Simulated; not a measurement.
# The cost of calculations on Si2PH2F

Si2PH2F (SMILES F[SiH]1[Si]=[PH+]1) has 6 atoms, and is taken here with a charge of +1 and with spin multiplicity 2. A run at the CCSD(T)/def2-SVP level (78 basis functions) finished in 17 s, on 1 thread of an Intel Xeon at 2.7 GHz. Every run below took under a minute.

Neighbour distances include: Si–P 2.21 to 2.29 Å, Si–Si 2.56 Å, Si–F 1.60 Å, P–H 1.45 Å. Single points, run with an electronic-structure code. Settings: unrestricted. Each run used 1 thread of an Intel Xeon at 2.7 GHz.

| Method | Basis | Energy (hartree) | Correlation energy (hartree) | Wall time | Notes |
| --- | --- | --- | --- | --- | --- |
| MP2 | def2-TZVPP (185 functions) | −1019.59240 | −0.57530 | 27 s | 16 frozen orbitals |
| CCSD(T) | def2-SVP (78 functions) | −1019.05764 | −0.50758 | 17 s | 16 frozen orbitals |

No cost ratio is given, since the runs differ in settings.

Another geometry was used too. Neighbour distances include: Si–P 2.26 to 2.33 Å, Si–Si 2.62 Å, Si–F 1.60 Å, P–H 1.41 Å. Single point, computed with an electronic-structure code. Settings: def2-SVP (78 functions); unrestricted; no search from other starts. r²SCAN-D4 took 4.5 s on 1 thread of an Intel Xeon at 2.7 GHz. Result: energy −1020.58181 hartree.

The CCSD(T)/def2-SVP run was launched with `dft run input.yaml --threads 1 --pin off --max-ram 2610MiB --events-out events.jsonl --progress --plain --runs-dir runs`.

Times are wall-clock times, each measured once on a shared host, where other jobs can slow it. The program was a development build of December 2026, and later builds may differ in speed. Unless noted, its times include a search for a lower state from other starts. The results hold for the settings shown, and need not be converged.
